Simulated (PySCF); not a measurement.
# The cost of calculations on C5H4BrNO

C5H4BrNO (SMILES O=[N+]1[CH]C=C(Br)C=C1) has 12 atoms, and is taken here with a charge of +1 and with spin multiplicity 2. A run at the B3LYP-D3(BJ)/cc-pVDZ level (145 basis functions) took 13 s in PySCF, on 1 thread of an AMD EPYC 9R14 (Zen 4). Every run below took under a minute.

Neighbour distances include: C–Br 1.83 Å, N–O 1.26 Å, C–N 1.38 Å, C–C 1.37 to 1.41 Å. Single points, run with PySCF 2.14.0 (with in-house routines). Settings: unrestricted; density fitting. Hardware for each run: 1 thread of an AMD EPYC 9R14 (Zen 4).

| Method | Basis | Energy (hartree) | Wall time | Notes |
| --- | --- | --- | --- | --- |
| B3LYP-D3(BJ) | cc-pVDZ (145 functions) | −2896.75140 | 13 s |  |
| ωB97X-D3(BJ) | ma-def2-TZVP (321 functions) | −2896.92877 | 31 s | continuum solvent, dichloromethane |

No ratio is drawn from the two times, since the runs differ in settings.

Each time is the wall time of a single run on a shared host, where other jobs can slow it. Results belong to these settings; their convergence is not shown here.
